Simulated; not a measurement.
# GeHCl2F: results and run times by method

GeHCl2F has 5 atoms, and is taken here as neutral and with spin multiplicity 1. A geometry optimisation at the B3LYP-D4/def2-SVP level (87 basis functions) finished in 10 s, on 2 threads of an Arm Neoverse V1. Every run below took under a minute.

Neighbour distances at the start: Ge–Cl 2.22 Å, Ge–F 1.68 Å, Ge–H 1.55 Å. Geometry optimisations, run with an electronic-structure code. Settings: def2-SVP (87 functions).

| Method | Energy (hartree) | Dipole (D) | Wall time | Hardware |
| --- | --- | --- | --- | --- |
| PBE | −3096.54797 | 1.73 | 5.9 s | 2 threads, Arm Neoverse V1 |
| B3LYP-D4 | −3097.41286 | 1.84 | 10 s | 2 threads, Arm Neoverse V1 |
| BHLYP | −3097.27878 | 1.97 | 26 s | 1 thread, Arm Neoverse V1 |

No ratio to PBE is drawn for B3LYP-D4 or BHLYP, because of different hardware or possibly different numbers of steps.

The B3LYP-D4 run was launched with `dft run input.yaml --threads 2 --pin off --max-ram 3072MiB --backend cpu --events-out ev --progress --plain --runs-dir out`.

Times are wall-clock times, each measured once on a host shared with other jobs, which makes it rough. The times of the program are those of a development build of December 2026. Unless noted, its times include a search for a lower state from other starts. Results belong to these settings; their convergence is not shown here.
